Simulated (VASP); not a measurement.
# What PBE and r²SCAN cost for KLi15S8

The system is a supercell of composition KLi15S8. A run at the r²SCAN level (24 atoms, 3×3×3 k mesh) took 30 min in VASP, with 1 MPI rank on an AMD EPYC (Zen 5).

Cell: 24 atoms, edges of 8.045 Å, angles of 60°, 15.34 Å³ per atom. Single points with forces and stress, computed with VASP 6.6.1. Settings: a 3×3×3 k mesh; no spin polarisation.

| Method | Basis | Gap (eV) | Pressure (GPa) | Largest force (eV/Å) | Wall time | Hardware | Notes |
| --- | --- | --- | --- | --- | --- | --- | --- |
| PBE | PAW (K_sv, Li_sv, S), 520 eV | 3.35 | – | 0.007 | 4.8 min | 1 MPI rank, AMD EPYC 7R43 (Zen 3) | also fields on a grid |
| r²SCAN | PAW (K_sv, Li_sv, S), 720 eV | 3.78 | 4.0 | 0.053 | 30 min | 1 MPI rank, AMD EPYC (Zen 5) | also field gradients |

No cost ratio is given, since the runs differ in hardware and settings. The time of r²SCAN includes a first step with PBE, which took 4.3 min.

Each step of the r²SCAN run was launched with `mpirun -np 1 vasp_std > vasp.out`.

Each time is the wall time of a single run on a shared host, where other jobs can slow it. Gaps lie between the cell's highest filled and lowest empty level on the k mesh. Results belong to these settings; their convergence is not shown here.
